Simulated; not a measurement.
# How long does B3LYP take for GePH6OCl?

GePH6OCl has 10 atoms, and is taken here as neutral and with spin multiplicity 1. A geometry optimisation at the B3LYP-D4/def2-SVP level (112 basis functions) needed 29 s, on 4 threads of an Arm Neoverse V1. Every run below took under a minute.

Neighbour distances at the start include: Ge–Cl 2.20 Å, Ge–P 2.29 Å, Ge–O 1.79 Å, Ge–H 1.54 Å. No bond of normal length joins GePH4OCl and H2, which come within 2.15 Å. Geometry optimisation, computed with an electronic-structure code. Settings: def2-SVP (112 functions). B3LYP-D4 took 29 s on 4 threads of an Arm Neoverse V1. Result: energy −2956.94836 hartree, dipole 1.04 D.

Neighbour distances at the start include: Ge–Cl 2.20 Å, Ge–P 2.29 Å, Ge–O 1.80 Å, Ge–H 1.55 Å. No bond of normal length joins GePH4OCl and H2, which come within 2.18 Å. Geometry optimisation, run with an electronic-structure code. Settings: def2-SVP (112 functions). PBE took 54 s on 2 threads of an Arm Neoverse V1. Result: energy −2956.09846 hartree, dipole 1.21 D.

The B3LYP-D4 run was launched with `dft run input.yaml --threads 4 --pin off --max-ram 5120MiB --backend cpu --events-out ev --progress --plain --runs-dir out`.

Each time is the wall time of a single run on a host shared with other jobs, which makes it rough. The times of the program are those of a development build of December 2026. Unless noted, its times include a search for a lower state from other starts. Results belong to these settings; their convergence is not shown here.
